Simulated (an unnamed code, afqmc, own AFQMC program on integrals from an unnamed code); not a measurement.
# Ge2Si3H9 at 9 levels of theory: results, times and hardware

Ge2Si3H9 has 14 atoms, and is taken here as neutral and with spin multiplicity 2. A run at the CCSD(T)/def2-TZVPP level (348 basis functions) finished in 33 s in the unnamed code, on one NVIDIA H100 GPU and 1 thread of an AMD EPYC 7R13 (Zen 3).

Neighbour distances: Ge–Si 2.39 to 2.40 Å, Si–Si 2.34 Å, Ge–H 1.54 Å, Si–H 1.50 Å. Single points, run with the unnamed code. Settings: unrestricted. Each one ran with one NVIDIA H100 GPU and 1 thread of an AMD EPYC 7R13 (Zen 3).

| Method | Basis | Energy (hartree) | Correlation energy (hartree) | Wall time | Notes |
| --- | --- | --- | --- | --- | --- |
| PBE | def2-TZVP (261 functions) | −5026.81574 | – | 7.5 s |  |
| r²SCAN | def2-TZVP (261 functions) | −5027.81348 | – | 8.5 s |  |
| B3LYP | def2-TZVP (261 functions) | −5028.06200 | – | 4.0 s |  |
| PBE0 | def2-TZVP (261 functions) | −5027.01907 | – | 6.0 s |  |
| ωB97M-V | def2-TZVP (261 functions) | −5027.57817 | – | 8.0 s |  |
| B2PLYP | def2-TZVP (261 functions) | −5026.68830 | – | 4.2 s | 43 frozen orbitals |
| MP2 | def2-QZVPP (658 functions) | −5023.52027 | −0.62339 | 16 s | 43 frozen orbitals |
| CCSD(T) | def2-TZVPP (348 functions) | −5023.48892 | −0.70122 | 33 s | 43 frozen orbitals |

No ratio to PBE/def2-TZVP is drawn for the higher levels, because of different settings or searches for a lower state.

The geometry is the same as above. Single point, computed with afqmc (an in-house AFQMC program). Settings: def2-SVP (163 functions); unrestricted; 29 correlated electrons; integrals made beforehand. AFQMC/CISD (phaseless, with the CISD trial state; statistical error 0.23 millihartree) result: energy −5022.53549 hartree.

The CCSD(T)/def2-TZVPP run was launched with `dft run in.yaml --threads 1 --pin off --events-out ev --progress --plain --max-ram 24576MiB --backend cuda --devices 0, --max-vram 18GiB`.

Each time is the wall time of a single run on a host shared with other jobs, which makes it rough. Other jobs may have used the GPU too. The times of the unnamed code are those of a development build of December 2026. Unless noted, its times include a search for a lower state from other starts. Results belong to these settings; their convergence is not shown here.
